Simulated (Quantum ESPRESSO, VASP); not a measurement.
# BeC: results and run times by method

The system is a crystal of composition BeC. A run at the HSE06 level (2 atoms, 7×7×7 k mesh) finished in 63 min in VASP, with 1 MPI rank on an Intel Xeon Platinum 8259CL (Cascade Lake).

Cell: 2 atoms, space group R-3m, edges of 4.071 Å, angles of 33.4°, 9.11 Å³ per atom. Single point with forces and stress, computed with VASP 6.6.1. Settings: plane waves to 520 eV with PAW (Be, C); a 7×7×7 k mesh; no spin polarisation. HSE06 took 63 min with 1 MPI rank on an Intel Xeon Platinum 8259CL (Cascade Lake). Result: no gap, pressure −29.4 GPa.

The time of HSE06 includes a first step with PBE, which took 23 s.

The cell is the same as above. Single point with forces and stress, computed with Quantum ESPRESSO 7.5. Settings: plane waves to 748 eV with SSSP 1.3 efficiency PBE; a 13×13×13 k mesh; no spin polarisation. Result: no gap, pressure −25.8 GPa.

Each step of the HSE06 run was launched with `mpirun -np 1 vasp_std > vasp.out`.

Each time is the wall time of a single run on a shared host, where other jobs can slow it. The 7×7×7 mesh is coarse, and a denser one would cost more. The results hold for the settings shown, and need not be converged.
